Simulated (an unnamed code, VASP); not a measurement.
# PtGa2Te4: results and run times by method

The system is a crystal of composition PtGa2Te4. A relaxation of cell and atoms at the r²SCAN+rVV10 level (7 atoms, 6×4×4 k mesh) finished in 4.5 min in the unnamed code, on 4 threads of an Arm Neoverse V1.

Starting cell: 7 atoms, space group Amm2, edges of 3.811, 9.316 and 9.316 Å, angles of 32.9°, 90° and 90°, 25.69 Å³ per atom. Relaxation of cell and atoms, computed with the unnamed code. Further output: fields on a grid. Settings: plane waves to 500 eV with PAW; a 6×4×4 k mesh; no spin polarisation. r²SCAN+rVV10 took 4.5 min on 4 threads of an Arm Neoverse V1. Result: relaxed volume 26.31 Å³/atom, no gap.

The cell is the same as at the start above. Single point with forces and stress, run with VASP 6.6.1. Settings: plane waves to 500 eV with PAW (Ga_d, Pt, Te); a 4×4×4 k mesh; no spin polarisation; PBEsol. Result: no gap, pressure 0.0 GPa, largest force 0.016 eV/Å.

The r²SCAN+rVV10 run was launched with `dft run input.yaml --threads 4 --pin off --max-ram 4608MiB --backend cpu --events-out ev --progress --plain --runs-dir out`.

Times are wall-clock times, each measured once on a shared host, where other jobs can slow it. The times of the unnamed code are those of a development build of December 2026. Results belong to these settings; their convergence is not shown here.
